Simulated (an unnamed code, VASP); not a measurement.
# MgRh2Ge: results and run times by method

The system is a crystal of composition MgRh2Ge. A relaxation of cell and atoms at the r²SCAN level (4 atoms, 14×14×14 k mesh) needed 2.2 min in the unnamed code, on 1 thread of an Arm Neoverse V1.

Starting cell: 4 atoms, space group Fm-3m, edges of 4.321 Å, angles of 60°, 14.26 Å³ per atom. Relaxation of cell and atoms, computed with the unnamed code. Settings: plane waves to 500 eV with PAW; a 14×14×14 k mesh; no spin polarisation. r²SCAN took 2.2 min on 1 thread of an Arm Neoverse V1. Result: relaxed volume 13.85 Å³/atom, no gap.

The cell is the same as at the start above. Single point, run with VASP 6.6.1. Settings: plane waves to 600 eV with PAW (Ge_d, Mg, Rh_pv); a 6×6×6 k mesh; no spin polarisation; PBE. Result: no gap, pressure 0.0 GPa.

The r²SCAN run was launched with `dft run input.yaml --threads 1 --pin off --max-ram 2560MiB --backend cpu --events-out ev --progress --plain --runs-dir out`.

Each time is the wall time of a single run on a host shared with other jobs, which makes it rough. The unnamed code was a development build of December 2026, and later builds may differ in speed. The results hold for the settings shown, and need not be converged.
